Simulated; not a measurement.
C2H9Cl3NSi2 at 12 levels of theory: results, times and hardware

C2H9Cl3NSi2 has 17 atoms, and is taken here as neutral and with spin multiplicity 2. A run at the CCSD(T)/def2-TZVPP level (429 basis functions) needed 53 s, on one NVIDIA H100 GPU and 11 threads of an AMD EPYC 7R13 (Zen 3). Every run below took under a minute.

Neighbour distances include: Si–Cl 2.05 to 2.06 Å, Si–N 1.74 Å, C–N 1.38 to 1.45 Å, Si–H 1.48 to 1.66 Å. No bond of normal length joins SiHCl3 and C2H8NSi, which come within 1.52 Å. The geometry comes from a search for a transition state. Single points, computed with an electronic-structure code. Settings: unrestricted.

Method     Basis                       Energy (hartree)  Correlation energy (hartree)  Wall time  Hardware                                             Notes
BLYP-D4    def2-TZVPP (429 functions)  −2096.12788       –                             2.8 s      1 × NVIDIA H100 + 11 threads, AMD EPYC 7R13 (Zen 3)
PBE-D4     def2-TZVPP (429 functions)  −2095.14839       –                             2.7 s      1 × NVIDIA H100 + 11 threads, AMD EPYC 7R13 (Zen 3)
B97M-V     def2-TZVPP (429 functions)  −2095.66231       –                             3.9 s      1 × NVIDIA H100 + 11 threads, AMD EPYC 7R13 (Zen 3)
r²SCAN-D4  def2-TZVPP (429 functions)  −2095.95911       –                             3.1 s      1 × NVIDIA H100 + 11 threads, AMD EPYC 7R13 (Zen 3)
HF         STO-3G (69 functions)       −2068.82992       –                             0.60 s     11 threads, AMD EPYC 7R13 (Zen 3)
B3LYP-D4   def2-TZVPP (429 functions)  −2096.29556       –                             3.2 s      1 × NVIDIA H100 + 11 threads, AMD EPYC 7R13 (Zen 3)
PBE0-D4    def2-TZVPP (429 functions)  −2095.32928       –                             3.3 s      1 × NVIDIA H100 + 11 threads, AMD EPYC 7R13 (Zen 3)
ωB97M-V    def2-TZVPP (429 functions)  −2095.98789       –                             4.3 s      1 × NVIDIA H100 + 11 threads, AMD EPYC 7R13 (Zen 3)
B2PLYP     def2-TZVPP (429 functions)  −2095.41561       –                             3.5 s      1 × NVIDIA H100 + 11 threads, AMD EPYC 7R13 (Zen 3)  28 frozen orbitals
MP2        def2-QZVPP (791 functions)  −2093.53847       −1.48560                      4.9 s      1 × NVIDIA H100 + 11 threads, AMD EPYC 7R13 (Zen 3)  28 frozen orbitals
RPA@PBE    def2-TZVPP (429 functions)  −2094.20573       −2.32714                      4.4 s      1 × NVIDIA H100 + 11 threads, AMD EPYC 7R13 (Zen 3)  28 frozen orbitals
CCSD(T)    def2-TZVPP (429 functions)  −2093.52410       −1.53402                      53 s       1 × NVIDIA H100 + 11 threads, AMD EPYC 7R13 (Zen 3)  28 frozen orbitals

No ratio to PBE-D4/def2-TZVPP is drawn for the higher levels, because of different settings or searches for a lower state.

The CCSD(T)/def2-TZVPP run was launched with:
    dft run in.yaml --threads 11 --pin off --events-out ev --progress --plain --max-ram 174080MiB --backend cuda --devices 0, --max-vram 75GiB

Times are wall-clock times, each measured once on a shared host, where other jobs can slow it. The program was a development build of December 2026, and later builds may differ in speed. Unless noted, its times include a search for a lower state from other starts. The results hold for the settings shown, and need not be converged.
